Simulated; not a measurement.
Timings for KNa3: PBE, CCSD(T) and more

KNa3 has 4 atoms, and is taken here as neutral and with spin multiplicity 1. A run at the CCSD(T)/def2-TZVPP level (129 basis functions) needed 21 s, on 4 threads of an Arm Neoverse V1, building on an earlier run. Every run below took under a minute.

Neighbour distances: K–Na 4.09 to 4.10 Å, Na–Na 3.15 to 3.61 Å. Single points, computed with an electronic-structure code. Settings: no search from other starts. Hardware for each run: 4 threads of an Arm Neoverse V1.

Method     Basis                       Energy (hartree)  Correlation energy (hartree)  HOMO–LUMO gap (eV)  Wall time  Notes
BLYP       def2-TZVP (129 functions)   −1086.79607       –                             0.38                1.7 s      started from an earlier run
PBE        def2-TZVP (129 functions)   −1086.23718       –                             0.42                1.4 s      started from an earlier run
r²SCAN     def2-TZVP (129 functions)   −1086.65782       –                             0.59                3.2 s      started from an earlier run
HF         6-31G (66 functions)        −1084.64038       –                             3.44                0.40 s
B3LYP      def2-TZVP (129 functions)   −1086.85313       –                             1.04                1.9 s      started from an earlier run
BHLYP      def2-TZVP (129 functions)   −1086.77401       –                             2.01                1.7 s      started from an earlier run
CAM-B3LYP  def2-TZVP (129 functions)   −1086.78166       –                             2.48                1.8 s      started from an earlier run
B2PLYP     def2-TZVP (129 functions)   −1086.43587       –                             –                   2.6 s      8 frozen orbitals; started from an earlier run
MP2        def2-TZVP (129 functions)   −1085.40483       −0.69790                      –                   1.2 s      8 frozen orbitals; started from an earlier run
RPA@PBE    def2-TZVP (129 functions)   −1085.77176       −1.08516                      –                   3.0 s      8 frozen orbitals; started from an earlier run
CCSD(T)    def2-TZVPP (129 functions)  −1085.45630       −0.74937                      –                   21 s       8 frozen orbitals; started from an earlier run

No ratio to PBE/def2-TZVP is drawn for the higher levels, because of different settings or a start from an earlier run.

The CCSD(T)/def2-TZVPP run was launched with:
    dft run in.yaml --threads 4 --pin off --events-out ev --progress --plain --max-ram 3916MiB

Times are wall-clock times, each measured once on a host shared with other jobs, which makes it rough. The program was a development build of December 2026, and later builds may differ in speed. Results belong to these settings; their convergence is not shown here.
